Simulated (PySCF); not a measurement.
# The cost of calculations on C6H5F3SSe

C6H5F3SSe (SMILES CSc1cc(C(F)(F)F)c[se]1) has 16 atoms, and is taken here as neutral and with spin multiplicity 1. An NMR calculation at the PBE0/pcSseg-1 level (243 basis functions) needed 51 s in PySCF, on 1 thread of an AMD EPYC 7B13 (Zen 3).

Neighbour distances include: C–Se 1.85 to 1.88 Å, C–S 1.75 to 1.81 Å, C–F 1.34 to 1.35 Å, C–C 1.36 to 1.49 Å. NMR calculations, computed with PySCF 2.14.0 (with in-house routines). Settings: pcSseg-1 (243 functions); density fitting. Each run used 1 thread of an AMD EPYC 7B13 (Zen 3).
- LDA (continuum solvent, chloroform): 25 s; mean C shielding 59.4 ppm, mean H shielding 26.67 ppm, HOMO–LUMO gap 3.34 eV
- PBE0: 51 s; mean C shielding 66.7 ppm, mean H shielding 27.25 ppm, HOMO–LUMO gap 5.23 eV

No cost ratio is given, since the runs differ in settings.

Times are wall-clock times, each measured once on a host shared with other jobs, which makes it rough. The results hold for the settings shown, and need not be converged.
